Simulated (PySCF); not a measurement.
C7H12O2: results and run times by method

C7H12O2 (SMILES CC(C=O)CC(C)C=O) has 21 atoms, and is taken here as neutral and with spin multiplicity 1. An NMR calculation at the PBE0/pcSseg-1 level (213 basis functions) finished in 36 s in PySCF, on 1 thread of an Arm Neoverse V2. Every run below took under a minute.

Neighbour distances: C–O 1.20 Å, C–C 1.51 to 1.54 Å, C–H 1.09 to 1.11 Å. NMR calculation, computed with PySCF 2.14.0 (with in-house routines). Settings: pcSseg-1 (213 functions); density fitting. PBE0 took 36 s on 1 thread of an Arm Neoverse V2. Result: mean C shielding 104.0 ppm, mean H shielding 28.80 ppm, HOMO–LUMO gap 6.45 eV.

Neighbour distances: C–O 1.20 Å, C–C 1.51 to 1.54 Å, C–H 1.09 to 1.11 Å. NMR calculation, computed with PySCF 2.14.0 (with in-house routines). Settings: cc-pVDZ (186 functions); density fitting. revPBE took 38 s on 1 thread of an Arm Neoverse V2. Result: mean C shielding 112.9 ppm, mean H shielding 28.86 ppm, HOMO–LUMO gap 3.81 eV.

Times are wall-clock times, each measured once on a host shared with other jobs, which makes it rough. Results belong to these settings; their convergence is not shown here.
